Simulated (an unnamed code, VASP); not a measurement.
# Ca3MgO4: results and run times by method

The system is a periodic cell of composition Ca3MgO4. A run at the HSE06 level (64 atoms, 1×1×1 k mesh) finished in 16 min in VASP, on one NVIDIA H100 GPU and 4 MPI ranks on an AMD EPYC 7R13 (Zen 3).

Cell: 64 atoms, space group P1, edges of 9.304 Å, angles of 90°, 12.58 Å³ per atom. Single points with forces and stress, computed with VASP 6.6.1. Settings: a 1×1×1 k mesh; no spin polarisation.
- r²SCAN (plane waves to 660 eV with PAW (Ca_sv, Mg, O)): 25 min with 1 MPI rank on an AMD EPYC (Zen 5); gap 4.50 eV, pressure 3.2 GPa, largest force 0.222 eV/Å
- HSE06 (plane waves to 520 eV with PAW (Ca_sv, Mg, O); PRECFOCK = Fast): 16 min on one NVIDIA H100 GPU and 4 MPI ranks on an AMD EPYC 7R13 (Zen 3); gap 5.67 eV, pressure 3.0 GPa, largest force 0.179 eV/Å

No ratio is drawn from the two times, since the runs differ in hardware and settings. The times of r²SCAN and HSE06 include a first step with PBE, which took 6.4 min and 3.6 min.

Starting cell: 64 atoms, space group P1, edges of 9.259 Å, angles of 90°, 12.40 Å³ per atom. Relaxation of the atoms and part of the cell, run with the unnamed code. Further output: populations. Settings: plane waves to 420 eV with PAW; a 1×1×1 shifted k mesh; no spin polarisation; symmetry off; PBEsol. Result: relaxed volume 12.58 Å³/atom, gap 4.59 eV.

Each step of the HSE06 run was launched with `mpirun -np 4 vasp_gam > vasp.out`.

Each time is the wall time of a single run on a host shared with other jobs, which makes it rough. Other jobs may have used the GPU too. Gaps are read on the k mesh, which can miss the band edges. Results belong to these settings; their convergence is not shown here.
